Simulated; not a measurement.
# The cost of calculations on Sn3Ge72H9

The system is a slab of composition Sn3Ge72H9. A run at the r²SCAN level (84 atoms, 4×4×1 k mesh) needed 7.4 min, on 16 threads of an Arm Neoverse V1.

Cell: 84 atoms, edges of 11.926, 11.926 and 27.109 Å, angles of 90°, 90° and 120°. Single point with fields on a grid, run with an electronic-structure code. Settings: plane waves to 420 eV with PAW; a 7×7×1 k mesh; no spin polarisation. LDA took 11 min on 16 threads of an Arm Neoverse V1. Result: no gap.

Another structure of this composition: 84 atoms, edges of 12.035, 12.035 and 27.206 Å, angles of 90°, 90° and 120°. Single point with forces and fields on a grid, computed with an electronic-structure code. Settings: plane waves to 500 eV with PAW; a 4×4×1 k mesh; no spin polarisation. r²SCAN took 7.4 min on 16 threads of an Arm Neoverse V1. Result: no gap, largest force 0.304 eV/Å.

The r²SCAN run was launched with `dft run input.yaml --threads 16 --pin off --max-ram 40960MiB --backend cpu --events-out ev --progress --plain --runs-dir out`.

Times are wall-clock times, each measured once on a host shared with other jobs, which makes it rough. The program was a development build of December 2026, and later builds may differ in speed. The results hold for the settings shown, and need not be converged.
